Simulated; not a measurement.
# How long does CCSD(T) take for BSi2NH7F?

BSi2NH7F (SMILES BN([SiH3])[SiH2]F) has 12 atoms, and is taken here as neutral and with spin multiplicity 1. A run at the CCSD(T)/def2-TZVPP level (275 basis functions) took 2.9 min, on 4 threads of an Intel Xeon Platinum 8375C (Ice Lake). Every run below took under five minutes.

Neighbour distances include: Si–F 1.60 Å, Si–N 1.73 to 1.76 Å, B–N 1.41 Å, Si–H 1.48 to 1.49 Å. Single points, computed with an electronic-structure code. Each run used 4 threads of an Intel Xeon Platinum 8375C (Ice Lake).

| Method | Basis | Energy (hartree) | Correlation energy (hartree) | HOMO–LUMO gap (eV) | Dipole (D) | Wall time | Notes |
| --- | --- | --- | --- | --- | --- | --- | --- |
| PBE-D4 | def2-TZVPP (275 functions) | −762.34926 | – | 5.73 | 1.10 | 3.2 s | also forces |
| r²SCAN-D4 | def2-TZVPP (275 functions) | −762.72301 | – | 6.40 | 1.11 | 4.3 s | also forces |
| PBE0-D4 | def2-TZVPP (275 functions) | −762.42504 | – | 8.01 | – | 2.9 s |  |
| ωB97M-V | def2-TZVPP (275 functions) | −762.75657 | – | 12.13 | 1.14 | 14 s | also forces |
| ωB97X-V | def2-TZVPP (275 functions) | −762.72172 | – | 12.52 | – | 8.5 s |  |
| B2PLYP | def2-TZVPP (275 functions) | −762.50394 | – | – | – | 7.5 s | 13 frozen orbitals |
| MP2 | def2-QZVPP (521 functions) | −761.66229 | −0.87143 | – | – | 39 s | 13 frozen orbitals |
| CCSD(T) | def2-TZVPP (275 functions) | −761.65033 | −0.88742 | – | – | 2.9 min | 13 frozen orbitals |

At the same numerical settings on the same kind of machine, r²SCAN-D4/def2-TZVPP took about 1.3 times as long as PBE-D4/def2-TZVPP, and ωB97M-V/def2-TZVPP about 4.4 times. No ratio to PBE-D4/def2-TZVPP is drawn for the other higher levels, since the runs differ in settings.

The CCSD(T)/def2-TZVPP run was launched with `dft run in.yaml --threads 4 --pin off --events-out ev --progress --plain --max-ram 10444MiB`.

Times are wall-clock times, each measured once on a host shared with other jobs, which makes it rough. The program was a development build of December 2026, and later builds may differ in speed. Unless noted, its times include a search for a lower state from other starts. Results belong to these settings; their convergence is not shown here.
